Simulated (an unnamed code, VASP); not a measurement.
# What r²SCAN cost for MgPb2S3

The system is a crystal of composition MgPb2S3. A relaxation of cell and atoms at the r²SCAN+rVV10 level (6 atoms, 6×6×2 k mesh) took 83 min in VASP, with 1 MPI rank on an Intel Xeon Platinum 8259CL (Cascade Lake).

Starting cell: 6 atoms, space group P3m1, edges of 4.081, 4.081 and 12.219 Å, angles of 90°, 90° and 120°, 29.38 Å³ per atom. Relaxation of cell and atoms, computed with VASP 6.6.1. Settings: plane waves to 600 eV with PAW (Mg, Pb_d, S); a 6×6×2 k mesh; no spin polarisation. r²SCAN+rVV10 took 83 min with 1 MPI rank on an Intel Xeon Platinum 8259CL (Cascade Lake). Result: relaxed volume 29.49 Å³/atom, gap 1.19 eV.

The time of r²SCAN+rVV10 includes a first step with PBE, which took 1.7 min.

Starting cell: 6 atoms, space group P3m1, edges of 4.368, 4.368 and 10.614 Å, angles of 90°, 90° and 120°, 29.22 Å³ per atom. Relaxation of cell and atoms, run with the unnamed code. Settings: plane waves to 420 eV with PAW; a 6×6×2 k mesh; no spin polarisation; PBEsol. Result: relaxed volume 29.38 Å³/atom, gap 0.96 eV.

Each step of the r²SCAN+rVV10 run was launched with `mpirun -np 1 vasp_std > vasp.out`.

Each time is the wall time of a single run on a host shared with other jobs, which makes it rough. The unnamed code was a development build of December 2026. Gaps are read on the k mesh, which can miss the band edges. The results hold for the settings shown, and need not be converged.
